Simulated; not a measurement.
C6H5F3Zr: results and run times by method

C6H5F3Zr (SMILES [F][Zr]([F])([F])[c]1ccccc1) has 15 atoms, and is taken here as neutral and with spin multiplicity 1. A run at the CCSD(T)/def2-TZVPP level (405 basis functions) needed 26 s, on one NVIDIA H100 GPU and 4 threads of an AMD EPYC 7R13 (Zen 3). Every run below took under a minute.

Neighbour distances: Zr–F 1.90 Å, Zr–C 2.20 Å, C–C 1.39 to 1.40 Å, C–H 1.08 to 1.09 Å. Single points, computed with an electronic-structure code. Settings: core potential. Hardware for each run: one NVIDIA H100 GPU and 4 threads of an AMD EPYC 7R13 (Zen 3).

Method     Basis                       Energy (hartree)  Correlation energy (hartree)  HOMO–LUMO gap (eV)  Dipole (D)  Wall time  Notes
BLYP-D4    def2-TZVPP (405 functions)  −578.61700        –                             4.02                –           3.3 s
revPBE-D4  def2-TZVPP (405 functions)  −578.63963        –                             4.11                –           4.0 s
B97M-V     def2-TZVPP (405 functions)  −578.63946        –                             4.40                –           6.5 s
r²SCAN-D4  def2-TZVPP (405 functions)  −578.49496        –                             4.40                2.07        5.5 s      also forces
HSE06-D4   def2-TZVPP (405 functions)  −578.12483        –                             5.11                –           6.5 s
LC-ωPBE    def2-TZVPP (405 functions)  −578.39157        –                             10.52               –           6.0 s
PBE0-D4    def2-TZVPP (405 functions)  −578.15179        –                             5.87                –           4.7 s
B2PLYP     def2-TZVPP (405 functions)  −578.27753        –                             –                   –           6.5 s      9 frozen orbitals
MP2        def2-QZVPP (744 functions)  −577.70021        −2.22102                      –                   –           6.5 s      9 frozen orbitals
RPA@PBE    def2-TZVPP (405 functions)  −578.42633        −3.10337                      –                   –           10 s       9 frozen orbitals
CCSD(T)    def2-TZVPP (405 functions)  −577.58944        −2.13792                      –                   –           26 s       9 frozen orbitals

No ratio to BLYP-D4/def2-TZVPP is drawn for the higher levels, because of different settings or a GPU on a shared host.

The CCSD(T)/def2-TZVPP run was launched with:
    dft run in.yaml --threads 4 --pin off --events-out ev --progress --plain --max-ram 66560MiB --backend cuda --devices 0, --max-vram 37GiB

Times are wall-clock times, each measured once on a shared host, where other jobs can slow it. Other jobs may have used the GPU too. The program was a development build of December 2026, and later builds may differ in speed. Unless noted, its times include a search for a lower state from other starts. Results belong to these settings; their convergence is not shown here.
